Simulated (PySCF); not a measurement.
SiNH3I4: results and run times by method

SiNH3I4 has 9 atoms, and is taken here as neutral and with spin multiplicity 1. A run at the CCSD(T)/def2-SVP level (151 basis functions) took 13 min in PySCF, on 2 threads of an Intel Xeon Platinum 8488C (Sapphire Rapids).

Neighbour distances: Si–I 2.40 to 2.49 Å, Si–N 1.87 Å, N–H 1.02 to 1.07 Å. No bond of normal length joins SiNH3I3 and I, which come within 2.25 Å. The geometry comes from a search for a transition state. Single points, computed with PySCF 2.14.0. Settings: density fitting; core potential. Each run used 2 threads of an Intel Xeon Platinum 8488C (Sapphire Rapids).

Method     Basis                       Energy (hartree)  Correlation energy (hartree)  HOMO–LUMO gap (eV)  Dipole (D)  Wall time  Notes
PBE-D4     def2-TZVPP (315 functions)  −1536.82596       –                             1.68                5.47        84 s
SVWN5      def2-TZVPP (315 functions)  −1533.85336       –                             1.62                5.48        76 s
r²SCAN-D4  def2-TZVPP (315 functions)  −1537.48489       –                             2.08                5.72        1.9 min
B3LYP-D4   def2-TZVPP (315 functions)  −1537.49027       –                             2.95                5.82        59 s
PBE0-D4    def2-TZVPP (315 functions)  −1536.95792       –                             3.44                5.82        54 s
ωB97M-V    def2-TZVPP (315 functions)  −1536.96029       –                             7.24                6.10        2.9 min
B2PLYP     def2-TZVPP (315 functions)  −1536.23135       –                             –                   –           50 s       22 frozen orbitals
MP2        def2-TZVPP (315 functions)  −1534.29093       −2.35196                      –                   –           22 s       22 frozen orbitals
CCSD(T)    def2-SVP (151 functions)    −1532.54352       −0.82161                      –                   –           13 min     22 frozen orbitals

At the same numerical settings on the same kind of machine, ωB97M-V/def2-TZVPP took about 2.0 times as long as PBE-D4/def2-TZVPP, B2PLYP/def2-TZVPP about 0.59 times and MP2/def2-TZVPP about 0.26 times. A ratio under one can come from fewer iterations or a quieter host. No ratio to PBE-D4/def2-TZVPP is drawn for CCSD(T)/def2-SVP, since the runs differ in settings.

The CCSD(T)/def2-SVP run was launched with:
    python input.py

Times are wall-clock times, each measured once on a host shared with other jobs, which makes it rough. The results hold for the settings shown, and need not be converged.
